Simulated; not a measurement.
# SbH at 15 levels of theory: results, times and hardware

SbH has 2 atoms, and is taken here with a charge of −1 and with spin multiplicity 4, which need not be its ground state. A run at the full CI/def2-SVPD level (40 basis functions) took 20 s, on one NVIDIA H100 GPU and 2 threads of an AMD EPYC 7R13 (Zen 3).

Neighbour distances: Sb–H 1.73 Å. Single points, computed with an electronic-structure code. Settings: core potential.

| Method | Basis | Energy (hartree) | Correlation energy (hartree) | Wall time | Hardware | Notes |
| --- | --- | --- | --- | --- | --- | --- |
| PBE | def2-TZVPD (65 functions) | −240.76436 | – | 1.5 s | 1 thread, Arm Neoverse V1 | unrestricted |
| B97M-V | def2-TZVPD (65 functions) | −240.76331 | – | 8.0 s | 1 thread, Arm Neoverse V1 | unrestricted |
| r²SCAN | def2-TZVPD (65 functions) | −240.86451 | – | 4.2 s | 1 thread, Arm Neoverse V1 | unrestricted |
| HF | def2-TZVPD (65 functions) | −239.77121 | – | 1.1 s | 1 thread, Arm Neoverse V1 | unrestricted |
| B3LYP | def2-TZVPD (65 functions) | −240.85392 | – | 2.0 s | 1 thread, Arm Neoverse V1 | unrestricted |
| PBE0 | def2-TZVPD (65 functions) | −240.77550 | – | 1.6 s | 1 thread, Arm Neoverse V1 | unrestricted |
| ωB97M-V | def2-TZVPD (65 functions) | −240.72045 | – | 7.5 s | 1 thread, Arm Neoverse V1 | unrestricted |
| B2PLYP | def2-TZVPD (65 functions) | −240.48311 | – | 2.8 s | 1 thread, Arm Neoverse V1 | 9 frozen orbitals; unrestricted |
| MP2 | def2-TZVP (56 functions) | −240.06277 | −0.31604 | 1.6 s | 1 thread, Arm Neoverse V1 | 4 frozen orbitals; unrestricted; no search from other starts; also forces |
| RPA@PBE | def2-TZVPD (65 functions) | −239.96427 | −0.20727 | 2.7 s | 1 thread, Arm Neoverse V1 | 9 frozen orbitals; unrestricted |
| FIC-NEVPT4(SD)(7,6) | def2-mTZVP (39 functions) | −239.82890 | – | 2.9 s | 1 thread, Arm Neoverse V1 | frozen core; restricted open-shell |
| CCSD(T) | def2-TZVPD (65 functions) | −239.89223 | −0.12101 | 6.5 s | 1 thread, Arm Neoverse V1 | 9 frozen orbitals; unrestricted |
| CCSDT(Q) | def2-TZVPD (65 functions) | −239.89329 | −0.12207 | 41 s | 1 thread, Arm Neoverse V1 | 9 frozen orbitals; unrestricted |
| CCSDTQ | def2-SVPD (40 functions) | −239.85812 | −0.10387 | 9.0 s | 1 × NVIDIA H100 + 2 threads, AMD EPYC 7R13 (Zen 3) | 9 frozen orbitals; unrestricted |
| full CI | def2-SVPD (40 functions) | −239.85753 | – | 20 s | 1 × NVIDIA H100 + 2 threads, AMD EPYC 7R13 (Zen 3) | 9 frozen orbitals; restricted open-shell |

No ratio to PBE/def2-TZVPD is drawn for the higher levels, because of different hardware or settings or searches for a lower state. The highest filled level lies above zero in at least one run, where the extra charge is then held only by the finite basis. CCSDT(Q)/def2-TZVPD lies 1.06 millihartree below CCSD(T)/def2-TZVPD.

The full CI/def2-SVPD run was launched with `dft run in.yaml --threads 2 --pin off --events-out ev --progress --plain --max-ram 16896MiB --backend cuda --devices 0, --max-vram 18GiB`.

Each time is the wall time of a single run on a shared host, where other jobs can slow it. Other jobs may have used the GPU too. The times of the program are those of a development build of December 2026. Unless noted, its times include a search for a lower state from other starts. The results hold for the settings shown, and need not be converged.
